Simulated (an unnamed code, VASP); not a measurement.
# Timings for CO2: r²SCAN

The system is a periodic cell of composition CO2. A relaxation of cell and atoms at the r²SCAN+rVV10 level (6 atoms, 6×6×10 k mesh) needed 35 min in VASP, with 1 MPI rank on an Intel Xeon.

Starting cell: 6 atoms, edges of 5.022, 5.071 and 2.137 Å, angles of 90°, 9.07 Å³ per atom. Relaxation of cell and atoms, computed with VASP 6.6.1. Settings: plane waves to 600 eV with PAW (C, O); a 6×6×10 k mesh; no spin polarisation. r²SCAN+rVV10 took 35 min with 1 MPI rank on an Intel Xeon. Result: relaxed volume 8.59 Å³/atom, gap 1.14 eV.

The time of r²SCAN+rVV10 includes a first step with PBE, which took 37 s.

Starting cell: 6 atoms, space group P1, edges of 4.999, 5.135 and 2.119 Å, angles of 89.3°, 90° and 89.2°, 9.06 Å³ per atom. Relaxation of cell and atoms, run with the unnamed code. Settings: plane waves to 420 eV with PAW; a 4×4×8 k mesh; no spin polarisation; PBEsol. Result: relaxed volume 12.55 Å³/atom, gap 2.95 eV.

Each step of the r²SCAN+rVV10 run was launched with `mpirun -np 1 vasp_std > vasp.out`.

Each time is the wall time of a single run on a shared host, where other jobs can slow it. Gaps are read on the k mesh, which can miss the band edges. The results hold for the settings shown, and need not be converged.
